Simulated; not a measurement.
# Timings for SiN2H2IF: HF and r²SCAN

SiN2H2IF (SMILES NN=[Si](F)I) has 7 atoms, and is taken here as neutral and with spin multiplicity 1. A run at the r²SCAN-D4/def2-SVP level (96 basis functions) took 5.4 s, on 1 thread of an Intel Xeon at 2.5 GHz (Skylake/Cascade Lake). Every run below took under ten seconds.

Neighbour distances include: Si–I 2.42 Å, Si–F 1.60 Å, Si–N 1.61 Å, N–N 1.42 Å. Single points, run with an electronic-structure code. Hardware for each run: 1 thread of an Intel Xeon at 2.5 GHz (Skylake/Cascade Lake).
- r²SCAN-D4 (def2-SVP, 96 functions; no search from other starts; core potential): 5.4 s; energy −797.48806 hartree
- HF (STO-3G, 53 functions): 2.1 s; energy −7342.91291 hartree

No ratio is drawn from the two times, since the runs differ in settings.

The r²SCAN-D4/def2-SVP run was launched with `dft run input.yaml --threads 1 --pin off --max-ram 2610MiB --events-out events.jsonl --progress --plain --runs-dir runs`.

Times are wall-clock times, each measured once on a host shared with other jobs, which makes it rough. The times of the program are those of a development build of December 2026. Unless noted, its times include a search for a lower state from other starts. The results hold for the settings shown, and need not be converged.
